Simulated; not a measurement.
# How long does r²SCAN take for BSi2H2OCl?

BSi2H2OCl (SMILES BO[Si]#[Si]Cl) has 7 atoms, and is taken here as neutral and with spin multiplicity 1. A run at the r²SCAN-D4/def2-SVP level (92 basis functions) took 2.8 s, on 1 thread of an Arm Neoverse V1. Every run below took under ten seconds.

Neighbour distances include: Si–Cl 2.15 Å, Si–Si 2.18 Å, Si–O 1.61 Å, B–O 1.33 Å. Single points, computed with an electronic-structure code. Each run used 1 thread of an Arm Neoverse V1.

| Method | Basis | Energy (hartree) | Wall time | Notes |
| --- | --- | --- | --- | --- |
| r²SCAN-D4 | def2-SVP (92 functions) | −1139.90701 | 2.8 s | no search from other starts |
| HF | STO-3G (39 functions) | −1125.11592 | 0.24 s |  |

No ratio is drawn from the two times, since the runs differ in settings.

The r²SCAN-D4/def2-SVP run was launched with `dft run input.yaml --threads 1 --pin off --max-ram 2610MiB --events-out events.jsonl --progress --plain --runs-dir runs`.

Times are wall-clock times, each measured once on a shared host, where other jobs can slow it. The program was a development build of December 2026, and later builds may differ in speed. Unless noted, its times include a search for a lower state from other starts. The results hold for the settings shown, and need not be converged.
